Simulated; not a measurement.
# What PBE and HSE06 cost for Si17AsN24H

The system is a supercell of composition Si17AsN24H with a charge of −1 per cell. A run at the HSE06 level (43 atoms, 1×1×1 shifted k mesh) needed 58 s, on 8 threads of an Arm Neoverse V2, building on an earlier run.

Cell: 43 atoms, edges of 7.663, 7.663 and 8.778 Å, angles of 90°, 90° and 120°, 10.38 Å³ per atom. Single points with forces, computed with an electronic-structure code. Settings: spin-polarised; total moment held. Hardware for each run: 8 threads of an Arm Neoverse V2.

| Method | Basis | k mesh | Gap (eV) | Largest force (eV/Å) | Net moment (μB) | Wall time | Notes |
| --- | --- | --- | --- | --- | --- | --- | --- |
| PBE | PAW (an earlier set), 420 eV | 2×2×2 shifted | 0.70 | 0.186 | 1.00 | 17 s | started from an earlier run; also populations, field gradients and analysis of states |
| r²SCAN | PAW (an earlier set), 500 eV | 1×1×1 shifted | 1.30 | 0.291 | 1.00 | 12 s |  |
| HSE06 | PAW (an earlier set), 420 eV | 1×1×1 shifted | 2.03 | 0.374 | 1.00 | 58 s | started from an earlier run; also populations, field gradients and analysis of states |

No ratio to PBE is drawn for r²SCAN or HSE06, since the runs differ in settings.

The HSE06 run was launched with `dft run input.yaml --threads 8 --pin off --max-ram 18841MiB --backend cpu --events-out ev --progress --plain --runs-dir out`.

Each time is the wall time of a single run on a shared host, where other jobs can slow it. The times of the program are those of a development build of December 2026. With spin, its times can include a search for a lower state. Gaps lie between the cell's highest filled and lowest empty level on the k mesh. The 1×1×1 mesh is coarse, and a denser one would cost more. The results hold for the settings shown, and need not be converged.
